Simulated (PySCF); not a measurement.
# C5H8Si: results and run times by method

C5H8Si (SMILES C#CC1C[SiH2]C1) has 14 atoms, and is taken here as neutral and with spin multiplicity 1. An NMR calculation at the B3LYP/pcSseg-1 level (149 basis functions) needed 12 s in PySCF, on 1 thread of an Arm Neoverse V2. Every run below took under a minute.

Neighbour distances: Si–C 1.90 Å, C–C 1.21 to 1.56 Å, Si–H 1.49 to 1.50 Å, C–H 1.07 to 1.10 Å. NMR calculations, run with PySCF 2.14.0 (with in-house routines). Settings: pcSseg-1 (149 functions); density fitting.

| Method | Mean C shielding (ppm) | Mean H shielding (ppm) | HOMO–LUMO gap (eV) | Wall time | Hardware |
| --- | --- | --- | --- | --- | --- |
| OPBE | 140.1 | 28.64 | 5.76 | 17 s | 1 thread, Arm Neoverse V2 |
| PBE | 132.7 | 28.61 | 5.63 | 18 s | 1 thread, Arm Neoverse V2 |
| B3LYP | 132.0 | 28.90 | 7.25 | 12 s | 1 thread, Arm Neoverse V2 |
| PBE0 | 137.4 | 28.74 | 7.69 | 24 s | 1 thread, Arm Neoverse N1 |

On like hardware and at like settings, B3LYP took about 0.66 times as long as PBE. A ratio under one can come from fewer iterations or a quieter host. No ratio to PBE is drawn for PBE0, since the runs differ in hardware.

Each time is the wall time of a single run on a shared host, where other jobs can slow it. Results belong to these settings; their convergence is not shown here.
